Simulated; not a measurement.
# Be2O3: results and run times by method

Be2O3 has 5 atoms, and is taken here with a charge of −1 and with spin multiplicity 2. A run at the CCSD(T)/def2-TZVPPD level (164 basis functions) took 5.6 min, on 4 threads of an Arm Neoverse V2, building on an earlier run. Every run below took under ten minutes.

Neighbour distances: Be–O 1.44 to 1.63 Å, Be–Be 1.81 Å. Single points, computed with an electronic-structure code. Settings: unrestricted; no search from other starts; started from an earlier run. Hardware for each run: 4 threads of an Arm Neoverse V2.

| Method | Basis | Energy (hartree) | Correlation energy (hartree) | Wall time | Notes |
| --- | --- | --- | --- | --- | --- |
| PBE-D4 | def2-TZVPD (164 functions) | −255.15201 | – | 2.1 s | also forces |
| r²SCAN-D4 | def2-TZVPD (164 functions) | −255.31788 | – | 8.0 s |  |
| CAM-B3LYP-D4 | def2-TZVPD (164 functions) | −255.35971 | – | 5.5 s |  |
| LC-ωPBE | def2-TZVPD (164 functions) | −255.26196 | – | 4.2 s |  |
| PBE0-D4 | def2-TZVPD (164 functions) | −255.14787 | – | 5.5 s |  |
| CCSD(T) | def2-TZVPPD (164 functions) | −255.00501 | −0.86836 | 5.6 min | 3 frozen orbitals |

No ratio to PBE-D4/def2-TZVPD is drawn for the higher levels, since the runs differ in settings.

The CCSD(T)/def2-TZVPPD run was launched with `dft run in.yaml --threads 4 --pin off --events-out ev --progress --plain --max-ram 3916MiB`.

Each time is the wall time of a single run on a shared host, where other jobs can slow it. The program was a development build of December 2026, and later builds may differ in speed. The results hold for the settings shown, and need not be converged.
